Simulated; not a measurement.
# C7H10O at 3 levels of theory: results, times and hardware

C7H10O (SMILES CC(O)=C(C)C1C=C1) has 18 atoms, and is taken here as neutral and with spin multiplicity 1. A run at the CCSD(T)/def2-SVP level (162 basis functions) took 4.0 min, on 2 threads of an AMD EPYC (Zen 3). Every run below took under five minutes.

Neighbour distances: C–O 1.38 Å, C–C 1.31 to 1.52 Å, O–H 0.97 Å, C–H 1.10 to 1.11 Å. Single points, run with an electronic-structure code. Each one ran with 2 threads of an AMD EPYC (Zen 3).

| Method | Basis | Energy (hartree) | Correlation energy (hartree) | Wall time | Notes |
| --- | --- | --- | --- | --- | --- |
| MP2 | def2-TZVPP (388 functions) | −347.15721 | −1.39487 | 68 s | 8 frozen orbitals |
| CCSD(T) | def2-SVP (162 functions) | −346.63038 | −1.25321 | 4.0 min | 8 frozen orbitals |

No ratio is drawn from the two times, since the runs differ in settings.

Another geometry was used too. Neighbour distances: C–O 1.39 Å, C–C 1.30 to 1.51 Å, O–H 0.96 Å, C–H 1.06 to 1.09 Å. Single point, run with an electronic-structure code. Settings: def2-SVP (162 functions); no search from other starts. r²SCAN-D4 took 10 s on 2 threads of an AMD EPYC (Zen 3). Result: energy −347.41246 hartree, HOMO–LUMO gap 4.03 eV.

The CCSD(T)/def2-SVP run was launched with `dft run input.yaml --threads 2 --pin off --max-ram 5220MiB --events-out events.jsonl --progress --plain --runs-dir runs`.

Times are wall-clock times, each measured once on a host shared with other jobs, which makes it rough. The program was a development build of December 2026, and later builds may differ in speed. Unless noted, its times include a search for a lower state from other starts. The results hold for the settings shown, and need not be converged.
